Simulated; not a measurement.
How long does PBE0 take for In5?

In5 has 5 atoms, and is taken here with a charge of +1 and with spin multiplicity 3, which need not be its ground state. A run at the PBE0-D4/def2-TZVP level (250 basis functions) took 43 s, on 4 threads of an Arm Neoverse V2.

Neighbour distances: In–In 2.88 to 2.95 Å. Single points, computed with an electronic-structure code. Settings: def2-TZVP (250 functions); unrestricted; no search from other starts; core potential. Each one ran with 4 threads of an Arm Neoverse V2.

Method     Energy (hartree)  Wall time  Notes
PBE-D4     −950.63147        8.0 s      started from an earlier run
r²SCAN-D4  −950.93929        25 s       started from an earlier run
PBE0-D4    −950.59888        43 s

No ratio to PBE-D4 is drawn for r²SCAN-D4 or PBE0-D4, because of different settings or a start from an earlier run.

The PBE0-D4 run was launched with:
    dft run in.yaml --threads 4 --pin off --events-out ev --progress --plain --max-ram 4787MiB

Times are wall-clock times, each measured once on a shared host, where other jobs can slow it. The program was a development build of December 2026, and later builds may differ in speed. The results hold for the settings shown, and need not be converged.
